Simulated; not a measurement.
# What HF and r²SCAN cost for C2H6CaSn

C2H6CaSn has 10 atoms, and is taken here as neutral and with spin multiplicity 1. A run at the r²SCAN-D4/def2-SVP level (108 basis functions) finished in 3.0 s, on 2 threads of an Arm Neoverse V1. Every run below took under ten seconds.

Neighbour distances include: Ca–Sn 2.82 Å, Sn–C 2.27 to 2.48 Å, Ca–C 2.69 Å, C–C 1.44 Å. Single points, run with an electronic-structure code. Each one ran with 2 threads of an Arm Neoverse V1.

| Method | Basis | Energy (hartree) | Wall time | Notes |
| --- | --- | --- | --- | --- |
| r²SCAN-D4 | def2-SVP (108 functions) | −971.48855 | 3.0 s | no search from other starts; core potential |
| HF | STO-3G (56 functions) | −6711.40305 | 0.56 s |  |

No cost ratio is given, since the runs differ in settings.

The r²SCAN-D4/def2-SVP run was launched with `dft run input.yaml --threads 2 --pin off --max-ram 4350MiB --events-out events.jsonl --progress --plain --runs-dir runs`.

Each time is the wall time of a single run on a host shared with other jobs, which makes it rough. The program was a development build of December 2026, and later builds may differ in speed. Unless noted, its times include a search for a lower state from other starts. Results belong to these settings; their convergence is not shown here.
